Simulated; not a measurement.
# Mo32SeS63: results and run times by method

The system is a supercell of composition Mo32SeS63 with a charge of −1 per cell. A run at the HSE06 level (96 atoms, 1×1×1 shifted k mesh) took 89 s, on one NVIDIA H100 GPU and 4 threads of an AMD EPYC 7R13 (Zen 3), building on an earlier run. Every run below took under five minutes.

Cell: 96 atoms, edges of 12.489, 12.489 and 12.083 Å, angles of 90°, 90° and 120°, 17.00 Å³ per atom. Single points with forces, run with an electronic-structure code. Settings: spin-polarised; total moment held. Each one ran with one NVIDIA H100 GPU and 4 threads of an AMD EPYC 7R13 (Zen 3).
- PBE (plane waves to 420 eV with PAW (an earlier set); 2×2×2 shifted mesh; started from an earlier run; also populations, field gradients and analysis of states): 38 s; no gap, largest force 0.039 eV/Å, net moment 1.00 μB
- r²SCAN (plane waves to 500 eV with PAW (an earlier set); 1×1×1 shifted mesh): 7.2 s; gap 0.03 eV, largest force 0.321 eV/Å, net moment 1.00 μB
- HSE06 (plane waves to 420 eV with PAW (an earlier set); 1×1×1 shifted mesh; started from an earlier run; also populations, field gradients and analysis of states): 89 s; largest force 0.643 eV/Å

No ratio to PBE is drawn for r²SCAN or HSE06, since the runs differ in settings. At one k point in this cell, the results of HSE06 may be off.

Each time is the wall time of a single run on a shared host, where other jobs can slow it. Other jobs may have used the GPU too. The program was a development build of December 2026, and later builds may differ in speed. With spin, its times can include a search for a lower state. Gaps lie between the cell's highest filled and lowest empty level on the k mesh. The results hold for the settings shown, and need not be converged.
